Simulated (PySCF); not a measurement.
# C5H9NOSi: results and run times by method

C5H9NOSi (SMILES CC1(C#N)CC[SiH2]O1) has 17 atoms, and is taken here as neutral and with spin multiplicity 1. An NMR calculation at the PBE0/pcSseg-1 level (188 basis functions) needed 29 s in PySCF, on 1 thread of an Intel Xeon at 2.6 GHz. Every run below took under a minute.

Neighbour distances include: Si–O 1.64 Å, Si–C 1.91 Å, C–O 1.42 Å, C–N 1.14 Å. NMR calculations, run with PySCF 2.14.0 (with in-house routines). Settings: density fitting. Hardware for each run: 1 thread of an Intel Xeon at 2.6 GHz.

| Method | Basis | Mean C shielding (ppm) | Mean H shielding (ppm) | HOMO–LUMO gap (eV) | Wall time | Notes |
| --- | --- | --- | --- | --- | --- | --- |
| PBE0 | pcSseg-1 (188 functions) | 129.4 | 29.25 | 8.75 | 29 s | also field gradients |
| WP04 | IGLO-II (243 functions) | 121.3 | 30.18 | 8.00 | 50 s |  |

No ratio is drawn from the two times, since the runs differ in settings.

Times are wall-clock times, each measured once on a host shared with other jobs, which makes it rough. Results belong to these settings; their convergence is not shown here.
